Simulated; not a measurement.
# Timings for Sn3N3H3Cl6: PBE, PBE0 and more

Sn3N3H3Cl6 has 15 atoms, and is taken here as neutral and with spin multiplicity 3, which need not be its ground state. A run at the PBE0-D4/def2-TZVP level (483 basis functions) finished in 14 s, on one NVIDIA H100 GPU and 2 threads of an AMD EPYC 7R13 (Zen 3). Every run below took under a minute.

Neighbour distances: Sn–Cl 2.35 to 2.37 Å, Sn–N 2.05 Å, N–H 1.03 Å. Single points, run with an electronic-structure code. Settings: def2-TZVP (483 functions); unrestricted; no search from other starts; density fitting; core potential. Each run used one NVIDIA H100 GPU and 2 threads of an AMD EPYC 7R13 (Zen 3).

| Method | Energy (hartree) | Wall time | Notes |
| --- | --- | --- | --- |
| PBE-D4 | −3569.27272 | 10 s | started from an earlier run |
| r²SCAN-D4 | −3570.54497 | 11 s | started from an earlier run |
| PBE0-D4 | −3569.48549 | 14 s |  |

No ratio to PBE-D4 is drawn for r²SCAN-D4 or PBE0-D4, because of different settings or a start from an earlier run.

The PBE0-D4 run was launched with `dft run in.yaml --threads 2 --pin off --events-out ev --progress --plain --max-ram 22528MiB --backend cuda --devices 0, --max-vram 18GiB`.

Times are wall-clock times, each measured once on a shared host, where other jobs can slow it. Other jobs may have used the GPU too. The times of the program are those of a development build of December 2026. Results belong to these settings; their convergence is not shown here.
